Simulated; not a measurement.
# W3Al2: results and run times by method

The system is a crystal of composition W3Al2. A run at the r²SCAN level (5 atoms, 12×12×12 k mesh) needed 63 s, on 1 thread of an Intel Xeon Platinum 8259CL (Cascade Lake). Every run below took under five minutes.

Cell: 5 atoms, space group R-3m, edges of 5.238 Å, angles of 50.4°, 15.73 Å³ per atom. Single points with forces and stress, run with an electronic-structure code. Settings: a 12×12×12 k mesh; no spin polarisation. Each run used 1 thread of an Intel Xeon Platinum 8259CL (Cascade Lake).
- PBE (plane waves to 420 eV with PAW; also bands on a path, DOS, Bader charges, populations and fields on a grid): 3.9 min; no gap, pressure 0.0 GPa, largest force 0.001 eV/Å
- r²SCAN (plane waves to 500 eV with PAW): 63 s; no gap, pressure −3.7 GPa, largest force 0.177 eV/Å

No cost ratio is given, since the runs differ in settings.

The r²SCAN run was launched with `dft run input.yaml --threads 1 --pin off --max-ram 2560MiB --backend cpu --events-out ev --progress --plain --runs-dir out`.

Each time is the wall time of a single run on a shared host, where other jobs can slow it. The times of the program are those of a development build of December 2026. Results belong to these settings; their convergence is not shown here.
